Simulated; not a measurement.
# Timings for C12H16W: PBE, CCSD(T) and more

C12H16W has 29 atoms, and is taken here as neutral and with spin multiplicity 1. A run at the CCSD(T)/def2-SVP level (280 basis functions) needed 28 s, on one NVIDIA H100 GPU and 2 threads of an AMD EPYC 7R13 (Zen 3), building on an earlier run. Every run below took under a minute.

Neighbour distances: W–C 2.23 to 2.39 Å, C–C 1.43 to 1.50 Å, W–H 1.71 Å, C–H 1.10 to 1.11 Å. Single points, run with an electronic-structure code. Settings: no search from other starts; core potential; started from an earlier run. Each run used one NVIDIA H100 GPU and 2 threads of an AMD EPYC 7R13 (Zen 3).

| Method | Basis | Energy (hartree) | Correlation energy (hartree) | HOMO–LUMO gap (eV) | Dipole (D) | Wall time | Notes |
| --- | --- | --- | --- | --- | --- | --- | --- |
| PBE-D4 | def2-SVP (280 functions) | −533.15190 | – | 3.26 | – | 6.5 s |  |
| r²SCAN-D4 | def2-TZVP (508 functions) | −533.97907 | – | 3.60 | 1.00 | 6.5 s | density fitting; also forces |
| PBE0-D4 | def2-SVP (280 functions) | −533.16166 | – | 5.09 | – | 5.0 s |  |
| MP2 | def2-TZVP (508 functions) | −532.69914 | −2.45088 | – | – | 8.0 s | 12 frozen orbitals |
| RPA@PBE | def2-TZVP (508 functions) | −533.83396 | −3.71476 | – | – | 11 s | 12 frozen orbitals |
| CCSD(T) | def2-SVP (280 functions) | −531.92433 | −2.19783 | – | – | 28 s | 12 frozen orbitals |

No ratio to PBE-D4/def2-SVP is drawn for the higher levels, because of different settings or a start from an earlier run.

Another geometry was used too. Neighbour distances: W–C 2.21 to 2.41 Å, C–C 1.41 to 1.53 Å, W–H 1.63 to 1.65 Å, C–H 1.01 to 1.19 Å. The geometry need not be a minimum. Single point, run with an electronic-structure code. Settings: def2-SVP (280 functions); no search from other starts; density fitting; core potential. PBE-QIDH (12 frozen orbitals) took 6.5 s on one NVIDIA H100 GPU and 2 threads of an AMD EPYC 7R13 (Zen 3). Result: energy −532.75291 hartree.

The CCSD(T)/def2-SVP run was launched with `dft run in.yaml --threads 2 --pin off --events-out ev --progress --plain --max-ram 32768MiB --backend cuda --devices 0, --max-vram 18GiB`.

Times are wall-clock times, each measured once on a host shared with other jobs, which makes it rough. Other jobs may have used the GPU too. The program was a development build of December 2026, and later builds may differ in speed. Results belong to these settings; their convergence is not shown here.
